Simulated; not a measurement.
# How long does r²SCAN take for C3H12Si3?

C3H12Si3 (SMILES CC[SiH2][SiH]1C[SiH2]1) has 18 atoms, and is taken here as neutral and with spin multiplicity 1. A geometry optimisation at the r²SCAN-D4/STO-3G level (54 basis functions) finished in 5.2 min, on 1 thread of an Arm Neoverse V2. Every run below took under ten minutes.

Neighbour distances at the start include: Si–Si 2.42 to 2.71 Å, Si–C 1.70 to 1.87 Å, C–C 1.50 Å, Si–H 1.47 to 1.51 Å. Geometry optimisations, computed with an electronic-structure code.
- revPBE (6-31G, 90 functions): 6.7 min on 1 thread of an Arm Neoverse N1; energy −989.62273 hartree, dipole 0.80 D
- r²SCAN-D4 (STO-3G, 54 functions): 5.2 min on 1 thread of an Arm Neoverse V2; energy −978.40680 hartree, dipole 0.79 D

No cost ratio is given, since the runs differ in hardware and settings.

The r²SCAN-D4/STO-3G run was launched with `dft run input.yaml --threads 1 --pin off --max-ram 2048MiB --backend cpu --events-out ev --progress --plain --runs-dir out`.

Each time is the wall time of a single run on a host shared with other jobs, which makes it rough. The program was a development build of December 2026, and later builds may differ in speed. Unless noted, its times include a search for a lower state from other starts. Results belong to these settings; their convergence is not shown here.
